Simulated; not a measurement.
# Timings for C22: PBE, RPA@PBE and more

C22 has 22 atoms, and is taken here with a charge of +1 and with spin multiplicity 2. A run at the RPA@PBE/def2-SVP level (308 basis functions) took 21 s, on one NVIDIA H100 GPU and 2 threads of an AMD EPYC 7R13 (Zen 3), building on an earlier run.

Neighbour distances: C–C 1.27 to 1.31 Å. Single points, run with an electronic-structure code. Settings: unrestricted; no search from other starts; started from an earlier run. Hardware for each run: one NVIDIA H100 GPU and 2 threads of an AMD EPYC 7R13 (Zen 3).

| Method | Basis | Energy (hartree) | Correlation energy (hartree) | Wall time | Notes |
| --- | --- | --- | --- | --- | --- |
| PBE-D4 | def2-SVP (308 functions) | −835.71555 | – | 11 s |  |
| r²SCAN-D4 | def2-TZVP (682 functions) | −837.12006 | – | 46 s | density fitting |
| HSE06-D4 | def2-TZVP (682 functions) | −836.49057 | – | 18 s | density fitting |
| PBE0-D4 | def2-SVP (308 functions) | −835.62961 | – | 12 s |  |
| MP2 | def2-SVP (308 functions) | −833.67586 | −2.19972 | 8.5 s | 22 frozen orbitals |
| RPA@PBE | def2-SVP (308 functions) | −835.15185 | −4.09150 | 21 s | 22 frozen orbitals |

No ratio to PBE-D4/def2-SVP is drawn for the higher levels, because of different settings or a start from an earlier run. ⟨S²⟩ of the unrestricted determinant reaches 6.84, against 0.75 for a pure spin state.

The RPA@PBE/def2-SVP run was launched with `dft run in.yaml --threads 2 --pin off --events-out ev --progress --plain --max-ram 22528MiB --backend cuda --devices 0, --max-vram 18GiB`.

Each time is the wall time of a single run on a shared host, where other jobs can slow it. Other jobs may have used the GPU too. The times of the program are those of a development build of December 2026. The results hold for the settings shown, and need not be converged.
